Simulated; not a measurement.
# Si2H4O2ClF: results and run times by method

Si2H4O2ClF has 10 atoms, and is taken here with a charge of −1 and with spin multiplicity 2. A run at the r²SCANh-D4/x2c-TZVPPall level (275 basis functions) finished in 62 s, on 4 threads of an Arm Neoverse V2. Every run below took under five minutes.

Neighbour distances include: Si–Cl 2.03 Å, Si–F 1.58 Å, Si–O 1.59 to 1.64 Å, Si–H 1.48 Å. Single points, computed with an electronic-structure code. Settings: unrestricted. Hardware for each run: 4 threads of an Arm Neoverse V2.
- B97 (pcseg-2, 248 functions): 24 s; energy −1292.04900 hartree
- revPBE0-D3(BJ) (aug-cc-pVDZ, 186 functions; also forces): 67 s; energy −1291.84223 hartree
- r²SCANh-D4 (x2c-TZVPPall, 275 functions; scalar-relativistic; also forces): 62 s; energy −1294.87360 hartree

No ratio to B97/pcseg-2 is drawn for revPBE0-D3(BJ)/aug-cc-pVDZ or r²SCANh-D4/x2c-TZVPPall, since the runs differ in settings.

The r²SCANh-D4/x2c-TZVPPall run was launched with `dft run in.yaml --threads 4 --pin off --events-out ev --progress --plain --max-ram 10444MiB`.

Each time is the wall time of a single run on a shared host, where other jobs can slow it. The program was a development build of December 2026, and later builds may differ in speed. Unless noted, its times include a search for a lower state from other starts. Results belong to these settings; their convergence is not shown here.
